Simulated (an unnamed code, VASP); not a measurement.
# GeBi2O4 at 2 levels of theory: results, times and hardware

The system is a crystal of composition GeBi2O4. A relaxation of cell and atoms at the r²SCAN+rVV10 level (7 atoms, 6×6×6 k mesh) took 75 s in the unnamed code, on 4 threads of an Arm Neoverse V2.

Starting cell: 7 atoms, space group I-4, edges of 6.306 Å, angles of 130.7°, 130.7° and 72.2°, 20.10 Å³ per atom. Relaxation of cell and atoms, computed with the unnamed code. Settings: plane waves to 500 eV with PAW; a 6×6×6 k mesh; no spin polarisation. r²SCAN+rVV10 took 75 s on 4 threads of an Arm Neoverse V2. Result: relaxed volume 20.09 Å³/atom, gap 0.25 eV.

The cell is the same as at the start above. Single point with forces and stress, run with VASP 6.6.1. Settings: plane waves to 600 eV with PAW (Bi_d, Ge_d, O); a 6×6×6 k mesh; no spin polarisation; PBEsol. Result: gap 0.07 eV, pressure −0.1 GPa, largest force 0.013 eV/Å.

The r²SCAN+rVV10 run was launched with `dft run input.yaml --threads 4 --pin off --max-ram 4608MiB --backend cpu --events-out ev --progress --plain --runs-dir out`.

Each time is the wall time of a single run on a host shared with other jobs, which makes it rough. The unnamed code was a development build of December 2026, and later builds may differ in speed. Gaps are read on the k mesh, which can miss the band edges. The results hold for the settings shown, and need not be converged.
